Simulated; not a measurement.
# The cost of calculations on GePNH6O

GePNH6O (SMILES [NH2][GeH2][PH2+][O-]) has 10 atoms, and is taken here as neutral and with spin multiplicity 1. A run at the r²SCAN-D4/def2-SVP level (108 basis functions) finished in 2.5 s, on 2 threads of an Arm Neoverse V1. Every run below took under ten seconds.

Neighbour distances include: Ge–P 2.29 Å, Ge–N 1.80 Å, P–O 1.46 Å, Ge–H 1.50 to 1.52 Å. Single points, computed with an electronic-structure code. Hardware for each run: 2 threads of an Arm Neoverse V1.

| Method | Basis | Energy (hartree) | Wall time | Notes |
| --- | --- | --- | --- | --- |
| r²SCAN-D4 | def2-SVP (108 functions) | −2551.36118 | 2.5 s | no search from other starts |
| HF | STO-3G (43 functions) | −2519.62418 | 0.26 s |  |

No cost ratio is given, since the runs differ in settings.

The r²SCAN-D4/def2-SVP run was launched with `dft run input.yaml --threads 2 --pin off --max-ram 4350MiB --events-out events.jsonl --progress --plain --runs-dir runs`.

Each time is the wall time of a single run on a host shared with other jobs, which makes it rough. The program was a development build of December 2026, and later builds may differ in speed. Unless noted, its times include a search for a lower state from other starts. The results hold for the settings shown, and need not be converged.
